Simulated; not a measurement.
How long does CCSD(T) take for GeSiH4S?

GeSiH4S (SMILES [SiH3][S]#[GeH]) has 7 atoms, and is taken here as neutral and with spin multiplicity 1. A run at the CCSD(T)/def2-TZVP level (146 basis functions) took 22 s, on 2 threads of an Arm Neoverse V1. Every run below took under a minute.

Neighbour distances: Ge–S 2.24 Å, Si–S 2.17 Å, Ge–H 1.60 Å, Si–H 1.49 Å. Single points, computed with an electronic-structure code. Hardware for each run: 2 threads of an Arm Neoverse V1.

Method   Basis                       Energy (hartree)  Correlation energy (hartree)  HOMO–LUMO gap (eV)  Dipole (D)  Wall time  Notes
PBE0     def2-TZVPD (179 functions)  −2766.60806       –                             4.31                1.01        6.0 s      also forces
CCSD(T)  def2-TZVP (146 functions)   −2764.79402       −0.58765                      –                   –           22 s       19 frozen orbitals

No ratio is drawn from the two times, since the runs differ in settings.

Another geometry was used too. Neighbour distances: Ge–S 2.22 Å, Si–S 2.16 Å, Ge–H 1.66 Å, Si–H 1.46 Å. Single point, run with an electronic-structure code. Settings: def2-SVP (88 functions); no search from other starts. r²SCAN-D4 took 1.6 s on 2 threads of an Arm Neoverse V1. Result: energy −2766.56881 hartree.

The CCSD(T)/def2-TZVP run was launched with:
    dft run input.yaml --threads 2 --pin off --max-ram 4350MiB --events-out events.jsonl --progress --plain --runs-dir runs

Each time is the wall time of a single run on a host shared with other jobs, which makes it rough. The times of the program are those of a development build of December 2026. Unless noted, its times include a search for a lower state from other starts. The results hold for the settings shown, and need not be converged.
